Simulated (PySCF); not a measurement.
The cost of calculations on CH4CuN

CH4CuN has 7 atoms, and is taken here as neutral and with spin multiplicity 1. A run at the B3LYP-D3(BJ)/ma-def2-TZVP level (143 basis functions) needed 3.5 s in PySCF, on 1 thread of an Arm Neoverse V2. Every run below took under ten seconds.

Neighbour distances: Cu–N 1.82 Å, C–N 1.45 Å, N–H 1.02 Å, C–H 1.10 to 1.11 Å. Single points, computed with PySCF 2.14.0 (with in-house routines). Settings: ma-def2-TZVP (143 functions); density fitting. Each one ran with 1 thread of an Arm Neoverse V2.

Method        Energy (hartree)  HOMO–LUMO gap (eV)  Dipole (D)  Wall time
BLYP-D3(BJ)   −1735.86442       1.21                1.47        9.0 s
BP86-D3(BJ)   −1736.06492       1.30                1.58        9.1 s
HF            −1733.56423       7.82                4.64        1.1 s
B3LYP-D3(BJ)  −1735.85277       2.73                2.30        3.5 s
B97-2         −1736.14850       2.94                2.62        3.4 s
PBE0-D3(BJ)   −1735.43135       3.18                2.65        3.1 s

With matching settings and hardware, B3LYP-D3(BJ) took about 0.39 times as long as BLYP-D3(BJ). A ratio under one can come from fewer iterations or a quieter host. No ratio to BLYP-D3(BJ) is drawn for PBE0-D3(BJ), because of possibly different loads on the hosts.

Each time is the wall time of a single run on a host shared with other jobs, which makes it rough. The results hold for the settings shown, and need not be converged.
